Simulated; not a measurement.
# What PBE and PBE0 cost for C10H24Cl2N6Ti

C10H24Cl2N6Ti has 43 atoms, and is taken here as neutral and with spin multiplicity 3, which need not be its ground state. A run at the PBE0-D4/def2-TZVP level (759 basis functions) finished in 23 s, on one NVIDIA H100 GPU and 2 threads of an AMD EPYC 7R13 (Zen 3). Every run below took under a minute.

Neighbour distances include: Ti–Cl 2.27 Å, Ti–N 2.05 to 2.10 Å, Ti–C 2.52 Å, C–N 1.33 to 1.45 Å. Single points, run with an electronic-structure code. Settings: def2-TZVP (759 functions); unrestricted; no search from other starts; density fitting. Each run used one NVIDIA H100 GPU and 2 threads of an AMD EPYC 7R13 (Zen 3).
- PBE-D4 (started from an earlier run): 12 s; energy −2492.84439 hartree
- r²SCAN-D4 (started from an earlier run): 17 s; energy −2493.82731 hartree
- PBE0-D4: 23 s; energy −2492.98535 hartree

No ratio to PBE-D4 is drawn for r²SCAN-D4 or PBE0-D4, because of different settings or a start from an earlier run.

The PBE0-D4 run was launched with `dft run in.yaml --threads 2 --pin off --events-out ev --progress --plain --max-ram 32768MiB --backend cuda --devices 0, --max-vram 18GiB`.

Times are wall-clock times, each measured once on a shared host, where other jobs can slow it. Other jobs may have used the GPU too. The times of the program are those of a development build of December 2026. Results belong to these settings; their convergence is not shown here.
